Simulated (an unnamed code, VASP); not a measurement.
# Timings for Be32HS32: HSE06

The system is a supercell of composition Be32HS32. A run at the HSE06 level (65 atoms, 1×1×1 shifted k mesh) needed 13 min in VASP, with 4 MPI ranks on an Intel Xeon Platinum 8375C (Ice Lake).

Cell: 65 atoms, edges of 9.676 Å, angles of 90°, 13.94 Å³ per atom. Single point with forces, stress, populations and fields on a grid, computed with VASP 6.6.1. Settings: plane waves to 400 eV with PAW (Be, H, S); a 1×1×1 shifted k mesh; spin-polarised; symmetry off. HSE06 (PRECFOCK = Fast) took 13 min with 4 MPI ranks on an Intel Xeon Platinum 8375C (Ice Lake). Result: gap 2.65 eV, pressure 0.9 GPa, largest force 0.090 eV/Å, net moment 1.00 μB.

The time of HSE06 includes a first step with PBE, which took 2.8 min.

Starting cell: 65 atoms, edges of 9.676 Å, angles of 90°, 13.94 Å³ per atom. Its atoms' positions may differ from those above. Relaxation of the atoms, run with the unnamed code. Further output: populations. Settings: plane waves to 420 eV with PAW; a 1×1×1 shifted k mesh; spin-polarised; symmetry off; PBEsol. Result: gap 1.22 eV, net moment 1.00 μB.

Each step of the HSE06 run was launched with `mpirun -np 4 vasp_std > vasp.out`.

Times are wall-clock times, each measured once on a shared host, where other jobs can slow it. Gaps lie between the cell's highest filled and lowest empty level on the k mesh. The results hold for the settings shown, and need not be converged.
